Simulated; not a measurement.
# Timings for CH5ClNOTa: BLYP, CCSD(T) and more

CH5ClNOTa (SMILES [CH3][Ta](=[NH])([OH])[Cl]) has 10 atoms, and is taken here as neutral and with spin multiplicity 1. A run at the CCSD(T)/def2-TZVPP level (261 basis functions) needed 6.6 min, on 4 threads of an Arm Neoverse V1. Every run below took under ten minutes.

Neighbour distances include: Ta–Cl 2.32 Å, Ta–O 1.90 Å, Ta–N 1.76 Å, Ta–C 2.15 Å. Single points, computed with an electronic-structure code. Settings: core potential. Each run used 4 threads of an Arm Neoverse V1.

| Method | Basis | Energy (hartree) | Correlation energy (hartree) | HOMO–LUMO gap (eV) | Dipole (D) | Wall time | Notes |
| --- | --- | --- | --- | --- | --- | --- | --- |
| BLYP-D4 | def2-TZVPP (261 functions) | −688.52397 | – | 4.06 | – | 2.9 s |  |
| revPBE-D4 | def2-TZVPP (261 functions) | −688.51919 | – | 4.12 | – | 2.8 s |  |
| B97M-V | def2-TZVPP (261 functions) | −688.42495 | – | 4.59 | – | 13 s |  |
| r²SCAN-D4 | def2-TZVPP (261 functions) | −688.48553 | – | 4.54 | 1.81 | 7.5 s | also forces |
| HSE06-D4 | def2-TZVPP (261 functions) | −688.19970 | – | 5.53 | – | 4.2 s |  |
| PBE0-D4 | def2-TZVPP (261 functions) | −688.21729 | – | 6.31 | – | 4.0 s |  |
| ωB97X-V | def2-TZVPP (261 functions) | −688.41060 | – | 10.88 | – | 12 s |  |
| PBE-QIDH | def2-TZVPP (261 functions) | −688.01643 | – | – | – | 8.5 s | 8 frozen orbitals |
| MP2 | def2-QZVPP (472 functions) | −687.60245 | −1.35288 | – | – | 23 s | 8 frozen orbitals |
| RPA@PBE | def2-TZVPP (261 functions) | −688.03637 | −1.88481 | – | – | 9.0 s | 8 frozen orbitals |
| CCSD(T) | def2-TZVPP (261 functions) | −687.53037 | −1.30261 | – | – | 6.6 min | 8 frozen orbitals |

At the same numerical settings on the same kind of machine, PBE-QIDH/def2-TZVPP took about 2.9 times as long as BLYP-D4/def2-TZVPP, RPA@PBE/def2-TZVPP about 3.1 times and CCSD(T)/def2-TZVPP about 140 times. No ratio to BLYP-D4/def2-TZVPP is drawn for r²SCAN-D4/def2-TZVPP or MP2/def2-QZVPP, since the runs differ in settings.

The CCSD(T)/def2-TZVPP run was launched with `dft run in.yaml --threads 4 --pin off --events-out ev --progress --plain --max-ram 10444MiB`.

Times are wall-clock times, each measured once on a host shared with other jobs, which makes it rough. The times of the program are those of a development build of December 2026. Unless noted, its times include a search for a lower state from other starts. Results belong to these settings; their convergence is not shown here.
